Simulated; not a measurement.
What PBE and CCSD(T) cost for B2SiH4

B2SiH4 has 7 atoms, and is taken here with a charge of +1 and with spin multiplicity 2. A run at the CCSD(T)/def2-TZVPP level (160 basis functions) needed 28 s, on 2 threads of an Arm Neoverse V2.

Neighbour distances: B–Si 2.02 to 2.03 Å, B–B 1.48 Å, Si–H 1.48 Å, B–H 1.18 Å. Single points, run with an electronic-structure code. Settings: unrestricted. Each run used 2 threads of an Arm Neoverse V2.

Method     Basis                       Energy (hartree)  Correlation energy (hartree)  Wall time  Notes
PBE-D4     def2-TZVPP (160 functions)  −340.94707        –                             2.8 s
r²SCAN-D4  def2-TZVPP (160 functions)  −341.12240        –                             7.0 s
B3LYP-D4   def2-TZVPP (160 functions)  −341.22236        –                             3.3 s
PBE0-D4    def2-TZVPP (160 functions)  −340.98910        –                             3.1 s
ωB97M-V    def2-TZVPP (160 functions)  −341.12582        –                             11 s
B2PLYP     def2-TZVPP (160 functions)  −341.00399        –                             4.2 s      7 frozen orbitals
MP2        def2-QZVPP (304 functions)  −340.56111        −0.30031                      13 s       7 frozen orbitals
CCSD(T)    def2-TZVPP (160 functions)  −340.58688        −0.33728                      28 s       7 frozen orbitals

No ratio to PBE-D4/def2-TZVPP is drawn for the higher levels, because of different settings or searches for a lower state.

The CCSD(T)/def2-TZVPP run was launched with:
    dft run in.yaml --threads 2 --pin off --events-out ev --progress --plain --max-ram 4352MiB

Times are wall-clock times, each measured once on a shared host, where other jobs can slow it. The times of the program are those of a development build of December 2026. Unless noted, its times include a search for a lower state from other starts. Results belong to these settings; their convergence is not shown here.
